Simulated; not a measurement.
# Ti2Si: results and run times by method

Ti2Si has 3 atoms, and is taken here as neutral and with spin multiplicity 5, which need not be its ground state. A run at the RPA@PBE/def2-TZVP level (127 basis functions) took 4.3 s, on 4 threads of an Arm Neoverse V2, building on an earlier run. Every run below took under a minute.

Neighbour distances: Ti–Ti 2.51 Å, Ti–Si 2.40 Å. Single points, computed with an electronic-structure code. Settings: def2-TZVP (127 functions); unrestricted; no search from other starts; started from an earlier run. Each one ran with 4 threads of an Arm Neoverse V2.

| Method | Energy (hartree) | Correlation energy (hartree) | Wall time | Notes |
| --- | --- | --- | --- | --- |
| PBE-D4 | −1987.69856 | – | 4.9 s |  |
| r²SCAN-D4 | −1988.17427 | – | 36 s |  |
| HF | −1985.64559 | – | 14 s |  |
| B3LYP-D4 | −1988.29678 | – | 10 s |  |
| CAM-B3LYP-D4 | −1988.27986 | – | 13 s |  |
| r²SCANh-D4 | −1988.14134 | – | 20 s |  |
| PBE-QIDH | −1987.32994 | – | 42 s | 15 frozen orbitals |
| MP2 | −1986.26416 | −0.61857 | 14 s | 15 frozen orbitals |
| RPA@PBE | −1986.73689 | −1.39115 | 4.3 s | 15 frozen orbitals |

No ratio to PBE-D4 is drawn for the higher levels, because of a start from an earlier run. ⟨S²⟩ of the unrestricted determinant reaches 7.83, against 6.00 for a pure spin state.

The RPA@PBE run was launched with `dft run in.yaml --threads 4 --pin off --events-out ev --progress --plain --max-ram 3916MiB`.

Each time is the wall time of a single run on a host shared with other jobs, which makes it rough. The times of the program are those of a development build of December 2026. The results hold for the settings shown, and need not be converged.
